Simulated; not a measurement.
# How long does PBE0 take for C33H36?

C33H36 has 69 atoms, and is taken here with a charge of −1 and with spin multiplicity 2. A run at the PBE0-D4/def2-SVP level (642 basis functions) finished in 9.5 s, on one NVIDIA H100 GPU and 2 threads of an AMD EPYC 7R13 (Zen 3). Every run below took under ten seconds.

Neighbour distances: C–C 1.53 to 1.59 Å, C–H 1.11 Å. Single points, computed with an electronic-structure code. Settings: def2-SVP (642 functions); unrestricted; no search from other starts; density fitting. Hardware for each run: one NVIDIA H100 GPU and 2 threads of an AMD EPYC 7R13 (Zen 3).

| Method | Energy (hartree) | Wall time | Notes |
| --- | --- | --- | --- |
| PBE-D4 | −1276.79914 | 7.5 s | started from an earlier run |
| PBE0-D4 | −1276.99835 | 9.5 s |  |

No cost ratio is given, since the runs differ in settings. The highest filled level lies above zero in at least one run, where the extra charge is then held only by the finite basis.

The PBE0-D4 run was launched with `dft run in.yaml --threads 2 --pin off --events-out ev --progress --plain --max-ram 20480MiB --backend cuda --devices 0, --max-vram 18GiB`.

Times are wall-clock times, each measured once on a host shared with other jobs, which makes it rough. Other jobs may have used the GPU too. The times of the program are those of a development build of December 2026. The results hold for the settings shown, and need not be converged.
